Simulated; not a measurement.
# The cost of calculations on C4H10SSi

C4H10SSi (SMILES CC1C[SiH2]CS1) has 16 atoms, and is taken here as neutral and with spin multiplicity 1. A run at the CCSD(T)/def2-SVP level (142 basis functions) took 18 s, on 4 threads of an Arm Neoverse V2. Every run below took under a minute.

Neighbour distances include: C–S 1.84 to 1.86 Å, Si–C 1.91 to 1.92 Å, C–C 1.53 to 1.54 Å, Si–H 1.50 to 1.51 Å. Single points, computed with an electronic-structure code. Each run used 4 threads of an Arm Neoverse V2.

| Method | Basis | Energy (hartree) | Correlation energy (hartree) | Wall time | Notes |
| --- | --- | --- | --- | --- | --- |
| MP2 | def2-TZVPP (348 functions) | −844.83434 | −0.99536 | 7.8 s | 14 frozen orbitals |
| CCSD(T) | def2-SVP (142 functions) | −844.33441 | −0.90704 | 18 s | 14 frozen orbitals |

No ratio is drawn from the two times, since the runs differ in settings.

Another geometry was used too. Neighbour distances include: C–S 1.82 to 1.83 Å, Si–C 1.91 Å, C–C 1.52 to 1.53 Å, Si–H 1.46 to 1.47 Å. Single point, computed with an electronic-structure code. Settings: def2-SVP (142 functions); no search from other starts. r²SCAN-D4 took 2.0 s on 4 threads of an Arm Neoverse V2. Result: energy −845.65430 hartree.

The CCSD(T)/def2-SVP run was launched with `dft run input.yaml --threads 4 --pin off --max-ram 7830MiB --events-out events.jsonl --progress --plain --runs-dir runs`.

Each time is the wall time of a single run on a host shared with other jobs, which makes it rough. The program was a development build of December 2026, and later builds may differ in speed. Unless noted, its times include a search for a lower state from other starts. Results belong to these settings; their convergence is not shown here.
